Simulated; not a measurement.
# How long does r²SCAN take for CH2AlO?

CH2AlO (SMILES [CH][Al][OH]) has 5 atoms, and is taken here as neutral and with spin multiplicity 2. A run at the r²SCAN-D4/def2-SVP level (56 basis functions) finished in 2.4 s, on 1 thread of an Arm Neoverse V1. Every run below took under ten seconds.

Neighbour distances: Al–O 1.65 Å, Al–C 1.88 Å, O–H 0.95 Å, C–H 1.11 Å. Single points, computed with an electronic-structure code. Settings: unrestricted. Hardware for each run: 1 thread of an Arm Neoverse V1.
- r²SCAN-D4 (def2-SVP, 56 functions; no search from other starts): 2.4 s; energy −356.59559 hartree
- HF (STO-3G, 21 functions): 0.20 s; energy −351.22222 hartree

No ratio is drawn from the two times, since the runs differ in settings.

The r²SCAN-D4/def2-SVP run was launched with `dft run input.yaml --threads 1 --pin off --max-ram 2610MiB --events-out events.jsonl --progress --plain --runs-dir runs`.

Times are wall-clock times, each measured once on a shared host, where other jobs can slow it. The times of the program are those of a development build of December 2026. Unless noted, its times include a search for a lower state from other starts. Results belong to these settings; their convergence is not shown here.
